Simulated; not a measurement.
# How long does CCSD(T) take for CH2FNSi?

CH2FNSi (SMILES N#C[SiH2]F) has 6 atoms, and is taken here as neutral and with spin multiplicity 1. A run at the CCSD(T)/def2-TZVPP level (163 basis functions) took 2.2 min, on 4 threads of an Arm Neoverse N1. Every run below took under five minutes.

Neighbour distances: Si–F 1.62 Å, Si–C 1.85 Å, C–N 1.16 Å, Si–H 1.45 to 1.46 Å. The geometry need not be a minimum. Single points with forces, computed with an electronic-structure code. Settings: def2-TZVPP (163 functions). Hardware for each run: 4 threads of an Arm Neoverse N1.

| Method | Energy (hartree) | Correlation energy (hartree) | HOMO–LUMO gap (eV) | Dipole (D) | Wall time | Notes |
| --- | --- | --- | --- | --- | --- | --- |
| PBE-D4 | −483.17555 | – | – | 3.08 | 1.4 s |  |
| r²SCAN-D4 | −483.41163 | – | – | 3.14 | 3.3 s |  |
| LC-ωPBE | −483.31365 | – | – | 3.27 | 2.1 s |  |
| PBE0-D4 | −483.20199 | – | 8.47 | 3.20 | 2.0 s |  |
| ωB97M-V | −483.46275 | – | – | 3.20 | 6.5 s |  |
| CCSD(T) | −482.75655 | −0.74786 | – | – | 2.2 min | 8 frozen orbitals |

At the same numerical settings on the same kind of machine, r²SCAN-D4 took about 2.3 times as long as PBE-D4, ωB97M-V about 4.5 times and CCSD(T) about 91 times.

The CCSD(T) run was launched with `dft run in.yaml --threads 4 --pin off --events-out ev --progress --plain --max-ram 5222MiB`.

Times are wall-clock times, each measured once on a host shared with other jobs, which makes it rough. The program was a development build of December 2026, and later builds may differ in speed. Unless noted, its times include a search for a lower state from other starts. The results hold for the settings shown, and need not be converged.
